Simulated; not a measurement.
# What HF and r²SCAN cost for CH7NSn

CH7NSn has 10 atoms, and is taken here as neutral and with spin multiplicity 1. A run at the r²SCAN-D4/def2-SVP level (89 basis functions) finished in 1.5 s, on 2 threads of an Arm Neoverse V2. Every run below took under ten seconds.

Neighbour distances: C–N 1.43 Å, Sn–H 1.82 Å, N–H 1.01 Å, C–H 1.09 to 1.13 Å. No bond of normal length joins CH5N and SnH2, which come within 2.48 Å. Single points, computed with an electronic-structure code. Each run used 2 threads of an Arm Neoverse V2.
- r²SCAN-D4 (def2-SVP, 89 functions; no search from other starts; core potential): 1.5 s; energy −311.25260 hartree
- HF (STO-3G, 44 functions): 0.28 s; energy −6058.39777 hartree

No ratio is drawn from the two times, since the runs differ in settings.

The r²SCAN-D4/def2-SVP run was launched with `dft run input.yaml --threads 2 --pin off --max-ram 4350MiB --events-out events.jsonl --progress --plain --runs-dir runs`.

Each time is the wall time of a single run on a shared host, where other jobs can slow it. The times of the program are those of a development build of December 2026. Unless noted, its times include a search for a lower state from other starts. Results belong to these settings; their convergence is not shown here.
